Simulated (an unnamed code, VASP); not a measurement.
# The cost of calculations on CdS

The system is a periodic cell of composition CdS. A run at the G₀W₀+BSE@PBE level (2 atoms, 3×3×2 k mesh) finished in 14 s in VASP, with 4 MPI ranks on an Intel Xeon 6975P-C (Granite Rapids).

Cell: 2 atoms, edges of 4.261, 4.261 and 5.804 Å, angles of 90°, 90° and 120°, 45.64 Å³ per atom. Single points, run with VASP 6.6.1. Settings: no spin polarisation.

| Method | Basis | k mesh | Gap (eV) | Lowest direct exciton (eV) | Pressure (GPa) | Largest force (eV/Å) | Correlation energy (eV/atom) | Wall time | Hardware | Notes |
| --- | --- | --- | --- | --- | --- | --- | --- | --- | --- | --- |
| PBE | PAW (Cd, S), 520 eV | 4×4×4 | 1.46 | – | 0.0 | 0.000 | – | 35 s | 1 MPI rank, AMD EPYC 7R13 (Zen 3) | also forces and stress |
| r²SCAN | PAW (Cd, S), 520 eV | 6×6×4 | 1.90 | – | −0.7 | 0.013 | – | 3.0 min | 1 MPI rank, Intel Xeon Platinum 8259CL (Cascade Lake) | also forces and stress |
| HF | PAW (Cd, S), 520 eV | 4×4×3 | 8.43 | – | 1.3 | 0.011 | – | 5.7 min | 1 MPI rank, Intel Xeon Platinum 8488C (Sapphire Rapids) | also forces and stress |
| B3LYP | PAW (Cd, S), 520 eV | 4×4×3 | 2.74 | – | 0.5 | 0.002 | – | 5.9 min | 1 MPI rank, Intel Xeon Platinum 8488C (Sapphire Rapids) | also forces and stress |
| HSE06 | PAW (Cd, S), 400 eV | 4×4×4 | 2.51 | – | −0.8 | 0.015 | – | 9.0 min | 1 MPI rank, AMD EPYC 9R45 (Zen 5) | also forces and stress |
| PBE0 | PAW (Cd, S), 520 eV | 4×4×4 | 3.21 | – | −0.6 | 0.016 | – | 37 min | 1 MPI rank, AMD EPYC 7R13 (Zen 3) | also forces and stress |
| PBE0 | PAW (Cd, S), 520 eV | 6×6×4 | 3.16 | – | −0.7 | 0.017 | – | 50 min | 1 × NVIDIA H100 + 1 MPI rank, Intel Xeon Platinum 8481C (Sapphire Rapids) | also forces and stress |
| RPA@PBE | PAW (Cd_GW, S_GW), 350 eV | 3×3×2 | – | – | – | – | −11.907 | 25 min | 1 MPI rank, AMD EPYC 7R13 (Zen 3) | response to 250 eV, extrapolated; PRECFOCK = Fast |
| G₀W₀@LDA | PAW (Cd_GW, S_GW), 450 eV | 4×4×2 | 2.48 | – | – | – | – | 2.6 min | 1 MPI rank, Intel Xeon Platinum 8488C (Sapphire Rapids) | 130 bands; screening to 70 eV; PRECFOCK = Fast |
| G₀W₀@PBE | PAW (Cd_GW, S_GW), 520 eV | 4×4×3 | 2.77 | – | – | – | – | 43 min | 1 MPI rank, Intel Xeon Platinum 8488C (Sapphire Rapids) | 556 bands; screening to 260 eV; PRECFOCK = Fast |
| G₀W₀@r²SCAN | PAW (Cd_GW, S_GW), 500 eV | 4×4×3 | 3.13 | – | – | – | – | 28 min | 1 MPI rank, Intel Xeon Platinum 8488C (Sapphire Rapids) | 595 bands; screening to 200 eV; PRECFOCK = Fast |
| G₀W₀+BSE@PBE | PAW (Cd_GW, S_GW), 260 eV | 3×3×2 | 2.55 | 1.90 | – | – | – | 14 s | 4 MPI ranks, Intel Xeon 6975P-C (Granite Rapids) | 41 bands; screening to 100 eV; BSE over 4 filled and 4 empty bands; PRECFOCK = Fast in GW |

No ratio to PBE is drawn for the higher levels, because of different hardware or settings or possibly different loads on the hosts. From PBE to PBE0 (CPU) the gap goes from 1.46 to 3.21 eV. The 2.48 eV of G₀W₀@LDA is a quasiparticle gap; its starting point has 1.26 eV. The exciton of G₀W₀+BSE@PBE is to be compared with that run's direct quasiparticle gap of 2.55 eV. The times of r²SCAN, HF, B3LYP, PBE0 (CPU) and PBE0 (GPU) include a first step with PBE, which took 42 s, 7.4 s, 13 s, 38 s and 13 s. Of the 14 s for G₀W₀+BSE@PBE, the GW step itself took 5.6 s and the BSE step took 1.1 s.

The cell is the same as above. Single points, run with the unnamed code. Settings: no spin polarisation.

| Method | Basis | k mesh | Gap (eV) | Pressure (GPa) | Largest force (eV/Å) | Hardware | Notes |
| --- | --- | --- | --- | --- | --- | --- | --- |
| PBE-D3(BJ) | PAW, 420 eV | 6×6×4 | 1.47 | −0.8 | 0.005 | 1 thread, Arm Neoverse V1 | also forces and stress |
| r²SCAN | PAW, 500 eV | 7×7×5 | 1.91 | −0.8 | 0.016 | 2 threads, Arm Neoverse V2 | also forces, stress, bands on a path and band characters |
| HF | PAW, 420 eV | 4×4×3 | 8.37 | 1.4 | 0.012 | 1 × NVIDIA H100 + 2 threads, AMD EPYC 7R13 (Zen 3) | also forces, stress and bands on a path |
| HSE06 | PAW, 420 eV | 6×6×4 | 2.48 | −0.8 | 0.019 | 1 × NVIDIA H100 + 2 threads, AMD EPYC 7R13 (Zen 3) | also forces, stress, bands on a path and fields on a grid |
| G₀W₀@HSE06 | PAW, 420 eV | 6×6×4 | 3.32 | – | – | 1 × NVIDIA H100 + 2 threads, AMD EPYC 7R13 (Zen 3) | 272 empty bands; screening to 120 eV; contour deformation |

No ratio to PBE-D3(BJ) is drawn for r²SCAN, HSE06 or G₀W₀@HSE06, since the runs differ in hardware and settings. From PBE-D3(BJ) to HSE06 the gap goes from 1.47 to 2.48 eV. The 3.32 eV of G₀W₀@HSE06 is a quasiparticle gap; its starting point has 2.48 eV.

The starting cell is the same as above. Relaxations of cell and atoms, computed with the unnamed code. Settings: plane waves to 420 eV with PAW; no spin polarisation.

| Method | k mesh | Relaxed volume (Å³/atom) | Gap (eV) | Hardware |
| --- | --- | --- | --- | --- |
| PBE-D3(BJ) | 6×6×6 | 27.83 | 0.90 | 1 thread, Arm Neoverse V1 |
| B3LYP | 4×4×3 | 51.56 | 2.73 | 1 × NVIDIA H100 + 2 threads, AMD EPYC 7R13 (Zen 3) |

Each step of the G₀W₀+BSE@PBE run was launched with `mpirun -np 4 vasp_std > vasp.out`.

Each time is the wall time of a single run on a host shared with other jobs, which makes it rough. Other jobs may have used the GPU too. The unnamed code was a development build of December 2026. Gaps are read on the k mesh, which can miss the band edges. Results belong to these settings; their convergence is not shown here.
